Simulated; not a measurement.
# The cost of calculations on CH2ClISi

CH2ClISi (SMILES Cl[Si-]1C[I+]1) has 6 atoms, and is taken here as neutral and with spin multiplicity 1. A run at the CCSD(T)/def2-SVP level (86 basis functions) finished in 16 s, on 1 thread of an Intel Xeon at 2.5 GHz (Skylake/Cascade Lake).

Neighbour distances include: Si–I 2.86 Å, C–I 2.19 Å, Si–Cl 2.11 Å, Si–C 1.92 Å. Single points, run with an electronic-structure code. Settings: core potential. Each one ran with 1 thread of an Intel Xeon at 2.5 GHz (Skylake/Cascade Lake).
- PBE0 (def2-TZVPD, 203 functions; also forces): 25 s; energy −1086.45867 hartree, HOMO–LUMO gap 4.84 eV, dipole 2.32 D
- MP2 (def2-TZVPP, 193 functions; 15 frozen orbitals): 20 s; energy −1085.13562 hartree, correlation energy −0.96300 hartree
- CCSD(T) (def2-SVP, 86 functions; 15 frozen orbitals): 16 s; energy −1084.38418 hartree, correlation energy −0.52977 hartree

No ratio to PBE0/def2-TZVPD is drawn for MP2/def2-TZVPP or CCSD(T)/def2-SVP, since the runs differ in settings.

Another geometry was used too. Neighbour distances include: Si–I 3.10 Å, C–I 2.17 Å, Si–Cl 2.07 Å, Si–C 1.92 Å. Single point, run with an electronic-structure code. Settings: def2-SVP (86 functions); no search from other starts; core potential. r²SCAN-D4 took 5.1 s on 1 thread of an Intel Xeon at 2.5 GHz (Skylake/Cascade Lake). Result: energy −1086.48165 hartree.

The CCSD(T)/def2-SVP run was launched with `dft run input.yaml --threads 1 --pin off --max-ram 2610MiB --events-out events.jsonl --progress --plain --runs-dir runs`.

Times are wall-clock times, each measured once on a shared host, where other jobs can slow it. The times of the program are those of a development build of December 2026. Unless noted, its times include a search for a lower state from other starts. Results belong to these settings; their convergence is not shown here.
